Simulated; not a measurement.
# The cost of calculations on CH8SeSi2

CH8SeSi2 (SMILES C[SiH2][SiH2][SeH]) has 12 atoms, and is taken here as neutral and with spin multiplicity 1. A run at the CCSD(T)/def2-TZVPP level (275 basis functions) took 85 s, on 4 threads of an AMD EPYC 9R45 (Zen 5). Every run below took under five minutes.

Neighbour distances include: Si–Se 2.29 Å, Si–Si 2.34 Å, Si–C 1.87 Å, Se–H 1.47 Å. Single points, run with an electronic-structure code. Each run used 4 threads of an AMD EPYC 9R45 (Zen 5).

| Method | Basis | Energy (hartree) | Correlation energy (hartree) | HOMO–LUMO gap (eV) | Dipole (D) | Wall time | Notes |
| --- | --- | --- | --- | --- | --- | --- | --- |
| PBE-D4 | def2-TZVPP (275 functions) | −3022.80414 | – | 4.55 | 1.18 | 1.3 s | also forces |
| r²SCAN-D4 | def2-TZVPP (275 functions) | −3023.43508 | – | 5.07 | 1.25 | 2.0 s | also forces |
| B3LYP-D4 | def2-TZVPP (275 functions) | −3023.62710 | – | 6.08 | 1.21 | 2.6 s | also forces |
| PBE0-D4 | def2-TZVPP (275 functions) | −3022.95218 | – | 6.48 | – | 1.8 s |  |
| ωB97X-V | def2-TZVPP (275 functions) | −3023.20182 | – | 10.73 | – | 3.9 s |  |
| B2PLYP | def2-TZVPP (275 functions) | −3022.85536 | – | – | – | 3.2 s | 20 frozen orbitals |
| MP2 | def2-QZVPP (526 functions) | −3021.41506 | −1.04200 | – | – | 13 s | 20 frozen orbitals |
| CCSD(T) | def2-TZVPP (275 functions) | −3021.10204 | −0.79613 | – | – | 85 s | 20 frozen orbitals |

At the same numerical settings on the same kind of machine, r²SCAN-D4/def2-TZVPP took about 1.6 times as long as PBE-D4/def2-TZVPP, and B3LYP-D4/def2-TZVPP about 2.0 times. No ratio to PBE-D4/def2-TZVPP is drawn for the other higher levels, since the runs differ in settings.

The CCSD(T)/def2-TZVPP run was launched with `dft run in.yaml --threads 4 --pin off --events-out ev --progress --plain --max-ram 10444MiB`.

Each time is the wall time of a single run on a host shared with other jobs, which makes it rough. The times of the program are those of a development build of December 2026. Unless noted, its times include a search for a lower state from other starts. The results hold for the settings shown, and need not be converged.
